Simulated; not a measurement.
# How long does CCSD(T) take for CH3BLi?

CH3BLi has 6 atoms, and is taken here as neutral and with spin multiplicity 2. A run at the CCSD(T)/def2-TZVPP level (123 basis functions) needed 9.0 s, on 2 threads of an Intel Xeon 6975P-C (Granite Rapids). Every run below took under ten seconds.

Neighbour distances include: B–C 1.44 Å, Li–C 2.03 Å, Li–B 2.12 Å, C–H 1.09 to 1.10 Å. Single points, run with an electronic-structure code. Settings: def2-TZVPP (123 functions); unrestricted. Each run used 2 threads of an Intel Xeon 6975P-C (Granite Rapids).

| Method | Energy (hartree) | Correlation energy (hartree) | Wall time | Notes |
| --- | --- | --- | --- | --- |
| PBE-D4 | −72.10757 | – | 1.0 s |  |
| r²SCAN-D4 | −72.18445 | – | 1.8 s |  |
| B3LYP-D4 | −72.25054 | – | 1.2 s |  |
| PBE0-D4 | −72.12381 | – | 1.1 s |  |
| ωB97M-V | −72.17756 | – | 3.2 s |  |
| CCSD(T) | −72.04982 | −0.34821 | 9.0 s | 2 frozen orbitals |

No ratio to PBE-D4 is drawn for the higher levels, because of different settings or searches for a lower state.

The CCSD(T) run was launched with `dft run in.yaml --threads 2 --pin off --events-out ev --progress --plain --max-ram 4352MiB`.

Times are wall-clock times, each measured once on a host shared with other jobs, which makes it rough. The times of the program are those of a development build of December 2026. Unless noted, its times include a search for a lower state from other starts. The results hold for the settings shown, and need not be converged.
